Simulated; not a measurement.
# BPNH7O2: results and run times by method

BPNH7O2 has 12 atoms, and is taken here as neutral and with spin multiplicity 1. A run at the CCSD(T)/def2-TZVPP level (264 basis functions) took 73 s, on 8 threads of a virtual AMD Turin. Every run below took under five minutes.

Neighbour distances include: B–O 1.35 to 1.36 Å, B–N 1.55 Å, P–H 1.43 Å, O–H 0.96 Å. No bond of normal length joins BNH5O2 and PH2, which come within 2.03 Å. The geometry comes from a search for a transition state. Single points, computed with an electronic-structure code. Each one ran with 8 threads of a virtual AMD Turin.

| Method | Basis | Energy (hartree) | Correlation energy (hartree) | HOMO–LUMO gap (eV) | Wall time | Notes |
| --- | --- | --- | --- | --- | --- | --- |
| LDA | def2-TZVPP (264 functions) | −572.70556 | – | – | 1.3 s |  |
| PBE-D4 | def2-TZVPP (264 functions) | −575.37699 | – | – | 1.7 s |  |
| B97M-V | def2-TZVPP (264 functions) | −575.66339 | – | – | 4.1 s |  |
| r²SCAN-D4 | def2-TZVPP (264 functions) | −575.65267 | – | – | 2.4 s |  |
| HF | STO-3G (36 functions) | −566.73171 | – | – | 0.35 s |  |
| B3LYP-D4 | def2-TZVPP (264 functions) | −575.83964 | – | – | 2.2 s |  |
| PBE0-D4 | def2-TZVPP (264 functions) | −575.41362 | – | 5.04 | 2.5 s |  |
| ωB97M-V | def2-TZVPP (264 functions) | −575.68525 | – | – | 4.1 s |  |
| B2PLYP | def2-TZVPP (264 functions) | −575.50097 | – | – | 3.7 s | 9 frozen orbitals |
| MP2 | def2-QZVPP (508 functions) | −574.92449 | −1.06179 | – | 14 s | 9 frozen orbitals |
| RPA@PBE | def2-TZVPP (264 functions) | −575.36466 | −1.58470 | – | 3.1 s | 9 frozen orbitals |
| CCSD(T) | def2-TZVPP (264 functions) | −574.90536 | −1.06395 | – | 73 s | 9 frozen orbitals |

At the same numerical settings on the same kind of machine, B2PLYP/def2-TZVPP took about 2.1 times as long as PBE-D4/def2-TZVPP, RPA@PBE/def2-TZVPP about 1.8 times and CCSD(T)/def2-TZVPP about 42 times. No ratio to PBE-D4/def2-TZVPP is drawn for MP2/def2-QZVPP, since the runs differ in settings.

The CCSD(T)/def2-TZVPP run was launched with `dft run in.yaml --threads 8 --pin off --events-out ev --progress --plain --max-ram 19148MiB`.

Each time is the wall time of a single run on a shared host, where other jobs can slow it. The program was a development build of December 2026, and later builds may differ in speed. Unless noted, its times include a search for a lower state from other starts. Results belong to these settings; their convergence is not shown here.
